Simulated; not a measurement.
# What SVWN5 and ωB97X cost for CH3ClFGaO

CH3ClFGaO has 8 atoms, and is taken here with a charge of +1 and with spin multiplicity 2. A run at the ωB97X/def2-SVP level (107 basis functions) took 17 s, on 4 threads of an Intel Xeon at 2.5 GHz. Every run below took under a minute.

Neighbour distances include: Ga–Cl 2.14 Å, Ga–F 1.75 Å, Ga–C 1.98 Å, C–O 1.41 Å. Single points, computed with an electronic-structure code. Each run used 4 threads of an Intel Xeon at 2.5 GHz.

| Method | Basis | Energy (hartree) | Wall time | Notes |
| --- | --- | --- | --- | --- |
| SVWN5 | def2-SVP (107 functions) | −2593.16301 | 10 s | restricted open-shell |
| r²SCAN+rVV10 | def2-TZVP (196 functions) | −2599.60820 | 41 s | unrestricted; no search from other starts; also forces |
| ωB97X | def2-SVP (107 functions) | −2599.17506 | 17 s | restricted open-shell |

No ratio to SVWN5/def2-SVP is drawn for r²SCAN+rVV10/def2-TZVP or ωB97X/def2-SVP, because of different settings or searches for a lower state.

The ωB97X/def2-SVP run was launched with `dft run in.yaml --threads 4 --pin off --events-out ev --progress --plain --max-ram 10444MiB`.

Each time is the wall time of a single run on a shared host, where other jobs can slow it. The program was a development build of December 2026, and later builds may differ in speed. Unless noted, its times include a search for a lower state from other starts. Results belong to these settings; their convergence is not shown here.
